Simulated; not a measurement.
# How long does r²SCAN take for Ga2H4O2Cl2?

Ga2H4O2Cl2 has 10 atoms, and is taken here as neutral and with spin multiplicity 1. A run at the r²SCAN-D4/def2-SVP level (148 basis functions) needed 1.8 s, on 2 threads of a virtual AMD Turin (Zen 5). Every run below took under ten seconds.

Neighbour distances: Ga–Cl 2.42 to 2.48 Å, O–H 0.96 to 0.98 Å. No bond of normal length joins Ga2Cl2, H2O and H2O, which come within 2.08 Å. Single points, computed with an electronic-structure code. Each one ran with 2 threads of a virtual AMD Turin (Zen 5).

| Method | Basis | Energy (hartree) | HOMO–LUMO gap (eV) | Wall time | Notes |
| --- | --- | --- | --- | --- | --- |
| r²SCAN-D4 | def2-SVP (148 functions) | −4922.09050 | 3.89 | 1.8 s | no search from other starts |
| HF | STO-3G (68 functions) | −4860.95893 | – | 2.3 s |  |

No cost ratio is given, since the runs differ in settings.

The r²SCAN-D4/def2-SVP run was launched with `dft run input.yaml --threads 2 --pin off --max-ram 6090MiB --events-out events.jsonl --progress --plain --runs-dir runs`.

Times are wall-clock times, each measured once on a shared host, where other jobs can slow it. The program was a development build of December 2026, and later builds may differ in speed. Unless noted, its times include a search for a lower state from other starts. The results hold for the settings shown, and need not be converged.
